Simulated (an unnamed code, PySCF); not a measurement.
Timings for GaClF2: LDA, CCSD(T) and more

GaClF2 (SMILES [F][Ga]([F])[Cl]) has 4 atoms, and is taken here as neutral and with spin multiplicity 1. A run at the CCSD(T)/def2-QZVPP level (273 basis functions) took 5.0 s in the unnamed code, on one NVIDIA H100 GPU and 2 threads of an AMD EPYC 7R13 (Zen 3).

Neighbour distances: Ga–Cl 2.10 Å, Ga–F 1.73 Å. Single points, run with the unnamed code.

Method     Basis                       Energy (hartree)  Correlation energy (hartree)  HOMO–LUMO gap (eV)  Dipole (D)  Wall time  Hardware                                            Notes
LDA        def2-TZVPP (152 functions)  −2579.20747       –                             5.28                –           0.81 s     2 threads, AMD EPYC 7R13 (Zen 3)
revPBE-D4  def2-TZVPP (152 functions)  −2584.69296       –                             5.54                –           1.1 s      2 threads, AMD EPYC 7R13 (Zen 3)
B97M-V     def2-TZVPP (152 functions)  −2584.42124       –                             6.07                –           3.7 s      2 threads, AMD EPYC 7R13 (Zen 3)
r²SCAN-D4  def2-TZVPP (152 functions)  −2584.86515       –                             6.16                0.94        2.8 s      2 threads, AMD EPYC 7R13 (Zen 3)                    also forces
HSE06-D4   def2-TZVPP (152 functions)  −2584.37560       –                             7.16                –           1.8 s      2 threads, AMD EPYC 7R13 (Zen 3)
LC-ωPBE    def2-TZVPP (152 functions)  −2584.50020       –                             13.18               –           1.6 s      2 threads, AMD EPYC 7R13 (Zen 3)
PBE0-D4    def2-TZVPP (152 functions)  −2584.39135       –                             7.95                –           1.7 s      2 threads, AMD EPYC 7R13 (Zen 3)
B2PLYP     def2-TZVPP (152 functions)  −2584.39204       –                             –                   –           3.1 s      2 threads, AMD EPYC 7R13 (Zen 3)                    16 frozen orbitals
RPA@PBE    def2-TZVPP (152 functions)  −2583.16312       −1.35845                      –                   –           2.4 s      2 threads, AMD EPYC 7R13 (Zen 3)                    16 frozen orbitals
CCSD(T)    def2-TZVPP (152 functions)  −2582.81772       −0.93976                      –                   –           3.3 s      1 × NVIDIA H100 + 2 threads, AMD EPYC 7R13 (Zen 3)  16 frozen orbitals
CCSD(T)    def2-QZVPP (273 functions)  −2583.18122       −1.24009                      –                   –           5.0 s      1 × NVIDIA H100 + 2 threads, AMD EPYC 7R13 (Zen 3)  16 frozen orbitals

At the same numerical settings on the same kind of machine, B97M-V/def2-TZVPP took about 3.5 times as long as revPBE-D4/def2-TZVPP, and PBE0-D4/def2-TZVPP about 1.6 times. No ratio to revPBE-D4/def2-TZVPP is drawn for the other higher levels, because of different hardware or settings or possibly different loads on the hosts.

Another geometry was used too. Neighbour distances: Ga–Cl 2.09 Å, Ga–F 1.73 Å. Single points, run with PySCF 2.14.0. Settings: def2-TZVPP (152 functions); density fitting. Hardware for each run: 4 threads of an Arm Neoverse V2.

Method   Energy (hartree)  Correlation energy (hartree)  Notes
B2PLYP   −2584.39199       –                             16 frozen orbitals
MP2      −2582.78047       −0.90264                      16 frozen orbitals
CCSD(T)  −2582.81843       −0.94059                      16 frozen orbitals

MP2 gives 96 % of the correlation energy of CCSD(T).

The CCSD(T)/def2-QZVPP run was launched with:
    dft run in.yaml --threads 2 --pin off --events-out ev --progress --plain --max-ram 22528MiB --backend cuda --devices 0, --max-vram 18GiB

Times are wall-clock times, each measured once on a shared host, where other jobs can slow it. Other jobs may have used the GPU too. The unnamed code was a development build of December 2026, and later builds may differ in speed. Unless noted, its times include a search for a lower state from other starts. The results hold for the settings shown, and need not be converged.
